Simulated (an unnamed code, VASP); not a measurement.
# What PBE and HSE06 cost for WSi2N4

The system is a slab of composition WSi2N4. A run at the HSE06 level (7 atoms, 6×6×1 k mesh) finished in 58 s in the unnamed code, on 4 threads of an Arm Neoverse V2.

Cell: 7 atoms, edges of 2.896, 2.896 and 37.761 Å, angles of 90°, 90° and 120°. Single points with forces, stress and bands on a path, computed with the unnamed code. Settings: no spin polarisation.

| Method | Basis | k mesh | Gap (eV) | Largest force (eV/Å) | Wall time | Hardware | Notes |
| --- | --- | --- | --- | --- | --- | --- | --- |
| PBE | PAW, 420 eV | 12×12×1 | 2.12 | 0.325 | 7.3 s | 4 threads, Arm Neoverse V2 |  |
| r²SCAN | PAW, 500 eV | 12×12×1 | 2.22 | 0.004 | 11 s | 4 threads, Arm Neoverse V2 | also fields on a grid |
| HSE06 | PAW, 420 eV | 6×6×1 | 2.70 | 0.293 | 58 s | 4 threads, Arm Neoverse V2 |  |
| HSE06 | PAW, 420 eV | 6×6×1 | 2.70 | 0.293 | 24 s | 1 × NVIDIA H100 + 2 threads, AMD EPYC 7R13 (Zen 3) |  |
| PBE0 | PAW, 420 eV | 6×6×1 | 3.38 | 0.264 | 58 s | 4 threads, Arm Neoverse V2 |  |

No ratio to PBE is drawn for the higher levels, since the runs differ in hardware or settings.

The cell is the same as above. Single points with forces and stress, computed with VASP 6.6.1. Settings: no spin polarisation.

| Method | Basis | k mesh | Gap (eV) | Largest force (eV/Å) | Hardware | Notes |
| --- | --- | --- | --- | --- | --- | --- |
| PBE | PAW (N, Si, W_sv), 520 eV | 12×12×1 | 2.12 | 0.307 | 1 MPI rank, Intel Xeon | also fields on a grid |
| r²SCAN | PAW (N, Si, W_sv), 580 eV | 12×12×1 | 2.22 | 0.161 | 1 MPI rank, Intel Xeon |  |
| HSE06 | PAW (N, Si, W_sv), 520 eV | 6×6×1 | 2.70 | 0.183 | 4 MPI ranks, Intel Xeon Platinum 8375C (Ice Lake) |  |

Another structure of this composition, at the start: 7 atoms, edges of 2.914, 2.914 and 37.761 Å, angles of 90°, 90° and 120°. Relaxation of the atoms and part of the cell, computed with the unnamed code. Settings: plane waves to 500 eV with PAW; a 12×12×1 k mesh; no spin polarisation. r²SCAN took 39 s on 4 threads of an Arm Neoverse V2. Result: gap 2.22 eV.

The HSE06 (unnamed code, CPU) run was launched with `dft run input.yaml --threads 4 --pin off --max-ram 5529MiB --backend cpu --events-out ev --progress --plain --runs-dir out`.

Times are wall-clock times, each measured once on a host shared with other jobs, which makes it rough. Other jobs may have used the GPU too. The unnamed code was a development build of December 2026, and later builds may differ in speed. Gaps lie between the cell's highest filled and lowest empty level on the k mesh. Results belong to these settings; their convergence is not shown here.
